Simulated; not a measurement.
# FeO4: results and run times by method

FeO4 has 5 atoms, and is taken here with a charge of −1 and with spin multiplicity 2. A run at the PBE0-D4/def2-TZVPD level (208 basis functions) took 38 s, on 4 threads of an AMD EPYC 7571, building on an earlier run. Every run below took under a minute.

Neighbour distances: Fe–O 1.55 Å. Single points, run with an electronic-structure code. Settings: def2-TZVPD (208 functions); unrestricted; no search from other starts; started from an earlier run. Hardware for each run: 4 threads of an AMD EPYC 7571.
- PBE-D4: 30 s; energy −1564.27442 hartree
- r²SCAN-D4: 56 s; energy −1564.60777 hartree
- PBE0-D4: 38 s; energy −1564.12072 hartree

No ratio to PBE-D4 is drawn for r²SCAN-D4 or PBE0-D4, because of a start from an earlier run. The highest filled level lies above zero in at least one run, where the extra charge is then held only by the finite basis.

The PBE0-D4 run was launched with `dft run in.yaml --threads 4 --pin off --events-out ev --progress --plain --max-ram 3916MiB`.

Each time is the wall time of a single run on a shared host, where other jobs can slow it. The program was a development build of December 2026, and later builds may differ in speed. Results belong to these settings; their convergence is not shown here.
